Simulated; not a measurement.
# C10H22 at 7 levels of theory: results, times and hardware

C10H22 (SMILES CCCCC(C)CCCC) has 32 atoms, and is taken here as neutral and with spin multiplicity 1. A run at the MP2/def2-QZVPP level (1230 basis functions) took 47 s, on one NVIDIA H100 GPU and 5 threads of an AMD EPYC 7R13 (Zen 3). Every run below took under a minute.

Neighbour distances: C–C 1.52 to 1.53 Å, C–H 1.09 to 1.10 Å. Single points, run with an electronic-structure code. Hardware for each run: one NVIDIA H100 GPU and 5 threads of an AMD EPYC 7R13 (Zen 3).

| Method | Basis | Energy (hartree) | Correlation energy (hartree) | HOMO–LUMO gap (eV) | Dipole (D) | Wall time | Notes |
| --- | --- | --- | --- | --- | --- | --- | --- |
| PBE-D4 | def2-TZVPP (618 functions) | −393.92025 | – | 7.31 | 0.14 | 4.9 s | also forces |
| r²SCAN-D4 | def2-TZVPP (618 functions) | −394.22501 | – | 8.22 | 0.14 | 7.5 s | also forces |
| B3LYP-D4 | def2-TZVPP (618 functions) | −394.53310 | – | 8.93 | 0.14 | 13 s | also forces |
| PBE0-D4 | def2-TZVPP (618 functions) | −394.00163 | – | 9.42 | – | 9.5 s |  |
| ωB97M-V | def2-TZVPP (618 functions) | −394.23511 | – | 13.10 | 0.14 | 17 s | also forces |
| B2PLYP | def2-TZVPP (618 functions) | −394.08011 | – | – | – | 13 s | 10 frozen orbitals |
| MP2 | def2-TZVPP (618 functions) | −393.41242 | −1.76951 | – | – | 17 s | 10 frozen orbitals |
| MP2 | def2-QZVPP (1230 functions) | −393.53932 | −1.87796 | – | – | 47 s | 10 frozen orbitals |

No ratio to PBE-D4/def2-TZVPP is drawn for the higher levels, because of different settings or a GPU on a shared host.

The MP2/def2-QZVPP run was launched with `dft run in.yaml --threads 5 --pin off --events-out ev --progress --plain --max-ram 66560MiB --backend cuda --devices 0, --max-vram 37GiB`.

Times are wall-clock times, each measured once on a host shared with other jobs, which makes it rough. Other jobs may have used the GPU too. The times of the program are those of a development build of December 2026. Unless noted, its times include a search for a lower state from other starts. Results belong to these settings; their convergence is not shown here.
